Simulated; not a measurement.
CrO3 at 9 levels of theory: results, times and hardware

CrO3 has 4 atoms, and is taken here as neutral and with spin multiplicity 5, which need not be its ground state. A run at the RPA@PBE/def2-TZVP level (138 basis functions) finished in 3.4 s, on 4 threads of an Arm Neoverse V1, building on an earlier run. Every run below took under a minute.

Neighbour distances: Cr–O 1.55 to 1.80 Å. Single points, run with an electronic-structure code. Settings: def2-TZVP (138 functions); unrestricted; no search from other starts; started from an earlier run. Each one ran with 4 threads of an Arm Neoverse V1.

Method      Energy (hartree)  Correlation energy (hartree)  Wall time  Notes
PBE-D4      −1269.71071       –                             3.1 s
revPBE-D4   −1270.00530       –                             3.1 s
B97M-V      −1269.81436       –                             19 s
r²SCAN-D4   −1270.02222       –                             11 s
B3LYP-D4    −1270.15259       –                             6.5 s
PBE0-D4     −1269.66534       –                             6.0 s
r²SCANh-D4  −1269.97571       –                             13 s
MP2         −1268.84092       −0.98429                      6.0 s      8 frozen orbitals
RPA@PBE     −1269.40715       −1.76056                      3.4 s      8 frozen orbitals

No ratio to PBE-D4 is drawn for the higher levels, because of a start from an earlier run. ⟨S²⟩ of the unrestricted determinant reaches 6.84, against 6.00 for a pure spin state.

The RPA@PBE run was launched with:
    dft run in.yaml --threads 4 --pin off --events-out ev --progress --plain --max-ram 3916MiB

Times are wall-clock times, each measured once on a host shared with other jobs, which makes it rough. The program was a development build of December 2026, and later builds may differ in speed. The results hold for the settings shown, and need not be converged.
